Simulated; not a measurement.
Timings for MgS2: PBE, CCSD(T) and more

MgS2 has 3 atoms, and is taken here as neutral and with spin multiplicity 5, which need not be its ground state. A run at the CCSD(T)/def2-TZVPP level (116 basis functions) took 7.5 s, on 4 threads of an Intel Xeon Platinum 8259CL (Cascade Lake), building on an earlier run. Every run below took under ten seconds.

Neighbour distances: S–S 2.46 Å, Mg–S 2.53 Å. Single points, run with an electronic-structure code. Settings: unrestricted; no search from other starts; started from an earlier run. Each run used 4 threads of an Intel Xeon Platinum 8259CL (Cascade Lake).

Method      Basis                       Energy (hartree)  Correlation energy (hartree)  Wall time  Notes
LDA         def2-TZVP (106 functions)   −992.72148        –                             0.50 s
PBE-D4      def2-TZVP (106 functions)   −995.94930        –                             0.85 s
r²SCAN-D4   def2-TZVP (106 functions)   −996.32792        –                             2.0 s
HF          def2-TZVP (106 functions)   −994.64747        –                             2.1 s
B3LYP-D4    def2-TZVP (106 functions)   −996.45943        –                             1.6 s
BHLYP-D4    def2-TZVP (106 functions)   −996.39516        –                             5.5 s
r²SCANh-D4  def2-TZVP (106 functions)   −996.31839        –                             4.6 s
MP2         def2-TZVP (106 functions)   −995.10634        −0.45886                      2.5 s      11 frozen orbitals
RPA@PBE     def2-TZVP (106 functions)   −995.43086        −0.84945                      1.2 s      11 frozen orbitals
CCSD(T)     def2-TZVPP (116 functions)  −995.17144        −0.52385                      7.5 s      11 frozen orbitals

No ratio to PBE-D4/def2-TZVP is drawn for the higher levels, because of different settings or a start from an earlier run. The T1 diagnostic reaches 0.078, so coupled cluster is less dependable here than usual.

The CCSD(T)/def2-TZVPP run was launched with:
    dft run in.yaml --threads 4 --pin off --events-out ev --progress --plain --max-ram 3916MiB

Each time is the wall time of a single run on a shared host, where other jobs can slow it. The program was a development build of December 2026, and later builds may differ in speed. Results belong to these settings; their convergence is not shown here.
